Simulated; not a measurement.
# The cost of calculations on C6H10

C6H10 has 16 atoms, and is taken here with a charge of +1 and with spin multiplicity 2. A run at the CCSD(T)/def2-TZVPP level (326 basis functions) needed 44 s, on one NVIDIA H100 GPU and 2 threads of an AMD EPYC 7R13 (Zen 3). Every run below took under a minute.

Neighbour distances: C–C 1.50 to 1.53 Å, C–H 1.08 to 1.10 Å. Single points, computed with an electronic-structure code. Settings: unrestricted. Each one ran with one NVIDIA H100 GPU and 2 threads of an AMD EPYC 7R13 (Zen 3).

| Method | Basis | Energy (hartree) | Correlation energy (hartree) | Wall time | Notes |
| --- | --- | --- | --- | --- | --- |
| PBE-D4 | def2-TZVPP (326 functions) | −234.05793 | – | 31 s |  |
| r²SCAN-D4 | def2-TZVPP (326 functions) | −234.22876 | – | 32 s |  |
| B3LYP-D4 | def2-TZVPP (326 functions) | −234.38774 | – | 14 s |  |
| PBE0-D4 | def2-TZVPP (326 functions) | −234.09051 | – | 14 s |  |
| ωB97M-V | def2-TZVPP (326 functions) | −234.23795 | – | 23 s |  |
| B2PLYP | def2-TZVPP (326 functions) | −234.13390 | – | 12 s | 6 frozen orbitals |
| MP2 | def2-QZVPP (642 functions) | −233.80126 | −1.02915 | 34 s | 6 frozen orbitals |
| CCSD(T) | def2-TZVPP (326 functions) | −233.83282 | −1.07132 | 44 s | 6 frozen orbitals |

No ratio to PBE-D4/def2-TZVPP is drawn for the higher levels, because of different settings or searches for a lower state.

The CCSD(T)/def2-TZVPP run was launched with `dft run in.yaml --threads 2 --pin off --events-out ev --progress --plain --max-ram 32768MiB --backend cuda --devices 0, --max-vram 18GiB`.

Times are wall-clock times, each measured once on a shared host, where other jobs can slow it. Other jobs may have used the GPU too. The program was a development build of December 2026, and later builds may differ in speed. Unless noted, its times include a search for a lower state from other starts. Results belong to these settings; their convergence is not shown here.
